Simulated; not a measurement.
# What revPBE and PBE0 cost for BNH3SO

BNH3SO (SMILES NB(O)[S-]) has 7 atoms, and is taken here with a charge of −1 and with spin multiplicity 1. A geometry optimisation at the PBE0-D4/def2-SVP level (75 basis functions) finished in 26 s, on 1 thread of an Arm Neoverse V1. Every run below took under a minute.

Neighbour distances at the start include: B–S 1.74 Å, B–O 1.42 Å, B–N 1.45 Å, O–H 0.96 Å. Geometry optimisations, run with an electronic-structure code. Each run used 1 thread of an Arm Neoverse V1.
- revPBE (def2-SVP, 75 functions; no search from other starts): 11 s; energy −554.60780 hartree
- B3LYP (STO-3G, 27 functions): 14 s; energy −548.28310 hartree
- PBE0-D4 (def2-SVP, 75 functions): 26 s; energy −554.42365 hartree

No ratio to revPBE/def2-SVP is drawn for B3LYP/STO-3G or PBE0-D4/def2-SVP, since the runs differ in settings.

The PBE0-D4/def2-SVP run was launched with `dft run input.yaml --threads 1 --pin off --max-ram 2048MiB --backend cpu --events-out ev --progress --plain --runs-dir out`.

Each time is the wall time of a single run on a host shared with other jobs, which makes it rough. The program was a development build of December 2026, and later builds may differ in speed. Unless noted, its times include a search for a lower state from other starts. Results belong to these settings; their convergence is not shown here.
